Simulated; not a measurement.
# C3H5BN2O: results and run times by method

C3H5BN2O (SMILES Bc1n[nH]cc1O) has 12 atoms, and is taken here as neutral and with spin multiplicity 1. A run at the CCSD(T)/def2-SVP level (123 basis functions) took 27 s, on 2 threads of an Arm Neoverse V2. Every run below took under a minute.

Neighbour distances include: C–O 1.35 Å, N–N 1.31 Å, C–N 1.36 to 1.37 Å, C–C 1.39 to 1.44 Å. Single points, computed with an electronic-structure code. Each one ran with 2 threads of an Arm Neoverse V2.
- MP2 (def2-TZVPP, 287 functions; 7 frozen orbitals): 11 s; energy −326.24228 hartree, correlation energy −1.21469 hartree
- CCSD(T) (def2-SVP, 123 functions; 7 frozen orbitals): 27 s; energy −325.71370 hartree, correlation energy −1.05909 hartree

No cost ratio is given, since the runs differ in settings.

Another geometry was used too. Neighbour distances include: C–O 1.35 Å, N–N 1.31 Å, C–N 1.34 to 1.36 Å, C–C 1.38 to 1.43 Å. Single point, run with an electronic-structure code. Settings: def2-SVP (123 functions); no search from other starts. r²SCAN-D4 took 2.5 s on 2 threads of an Arm Neoverse V2. Result: energy −326.43296 hartree, HOMO–LUMO gap 3.67 eV.

The CCSD(T)/def2-SVP run was launched with `dft run input.yaml --threads 2 --pin off --max-ram 5220MiB --events-out events.jsonl --progress --plain --runs-dir runs`.

Each time is the wall time of a single run on a host shared with other jobs, which makes it rough. The program was a development build of December 2026, and later builds may differ in speed. Unless noted, its times include a search for a lower state from other starts. Results belong to these settings; their convergence is not shown here.
